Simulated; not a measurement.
Timings for GeSi2H7Cl: r²SCAN and LC-ωPBE

GeSi2H7Cl (SMILES [SiH3][GeH]([SiH3])[Cl]) has 11 atoms, and is taken here as neutral and with spin multiplicity 3, which need not be its ground state. A run at the LC-ωPBE/aug-pcseg-2 level (370 basis functions) finished in 49 s, on 4 threads of an Intel Xeon Platinum 8488C (Sapphire Rapids). Every run below took under a minute.

Neighbour distances: Ge–Cl 2.15 Å, Ge–Si 2.38 Å, Ge–H 1.55 Å, Si–H 1.46 Å. Single point, computed with an electronic-structure code. Settings: def2-SVP (121 functions); unrestricted; no search from other starts. r²SCAN-D4 took 14 s on 2 threads of an Intel Xeon at 2.5 GHz (Skylake/Cascade Lake). Result: energy −3119.56500 hartree.

Another geometry was used too. Neighbour distances: Ge–Cl 2.15 Å, Ge–Si 2.29 to 2.35 Å, Ge–H 1.60 Å, Si–H 1.46 to 1.54 Å. The geometry need not be a minimum. Single point with forces, run with an electronic-structure code. Settings: aug-pcseg-2 (370 functions); unrestricted. LC-ωPBE took 49 s on 4 threads of an Intel Xeon Platinum 8488C (Sapphire Rapids). Result: energy −3119.75365 hartree, dipole 2.09 D.

The LC-ωPBE/aug-pcseg-2 run was launched with:
    dft run in.yaml --threads 4 --pin off --events-out ev --progress --plain --max-ram 10444MiB

Each time is the wall time of a single run on a shared host, where other jobs can slow it. The program was a development build of December 2026, and later builds may differ in speed. Unless noted, its times include a search for a lower state from other starts. The results hold for the settings shown, and need not be converged.
